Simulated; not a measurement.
# How long does PBE0 take for TaHO4?

TaHO4 has 6 atoms, and is taken here with a charge of −2 and with spin multiplicity 3, which need not be its ground state. A run at the PBE0-D4/def2-TZVPD level (212 basis functions) needed 47 s, on 4 threads of an Arm Neoverse V1.

Neighbour distances: Ta–O 1.84 to 2.07 Å, Ta–H 2.51 Å, O–H 0.96 Å. Single points, run with an electronic-structure code. Settings: def2-TZVPD (212 functions); unrestricted; no search from other starts; core potential. Each run used 4 threads of an Arm Neoverse V1.

| Method | Energy (hartree) | Wall time | Notes |
| --- | --- | --- | --- |
| PBE-D4 | −358.49257 | 32 s | started from an earlier run |
| r²SCAN-D4 | −358.63261 | 78 s | started from an earlier run |
| PBE0-D4 | −358.39494 | 47 s |  |

No ratio to PBE-D4 is drawn for r²SCAN-D4 or PBE0-D4, because of different settings or a start from an earlier run. The highest filled level lies above zero in at least one run, where the extra charge is then held only by the finite basis.

The PBE0-D4 run was launched with `dft run in.yaml --threads 4 --pin off --events-out ev --progress --plain --max-ram 3916MiB`.

Each time is the wall time of a single run on a host shared with other jobs, which makes it rough. The program was a development build of December 2026, and later builds may differ in speed. Results belong to these settings; their convergence is not shown here.
